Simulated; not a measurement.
# CH5AlFSi at 2 levels of theory: results, times and hardware

CH5AlFSi (SMILES [F][AlH][CH2][SiH2+]) has 9 atoms, and is taken here with a charge of +1 and with spin multiplicity 1. A run at the r²SCAN-D4/def2-SVP level (89 basis functions) finished in 1.3 s, on 1 thread of an Intel Xeon 6975P-C (Granite Rapids). Every run below took under ten seconds.

Neighbour distances include: Al–F 1.64 Å, Si–C 1.85 Å, Al–C 2.08 Å, Si–H 1.46 Å. Single points, computed with an electronic-structure code. Hardware for each run: 1 thread of an Intel Xeon 6975P-C (Granite Rapids).

| Method | Basis | Energy (hartree) | HOMO–LUMO gap (eV) | Wall time | Notes |
| --- | --- | --- | --- | --- | --- |
| r²SCAN-D4 | def2-SVP (89 functions) | −672.24557 | 3.69 | 1.3 s | no search from other starts |
| HF | STO-3G (33 functions) | −662.83352 | – | 0.14 s |  |

No cost ratio is given, since the runs differ in settings.

The r²SCAN-D4/def2-SVP run was launched with `dft run input.yaml --threads 1 --pin off --max-ram 2610MiB --events-out events.jsonl --progress --plain --runs-dir runs`.

Times are wall-clock times, each measured once on a host shared with other jobs, which makes it rough. The program was a development build of December 2026, and later builds may differ in speed. Unless noted, its times include a search for a lower state from other starts. The results hold for the settings shown, and need not be converged.
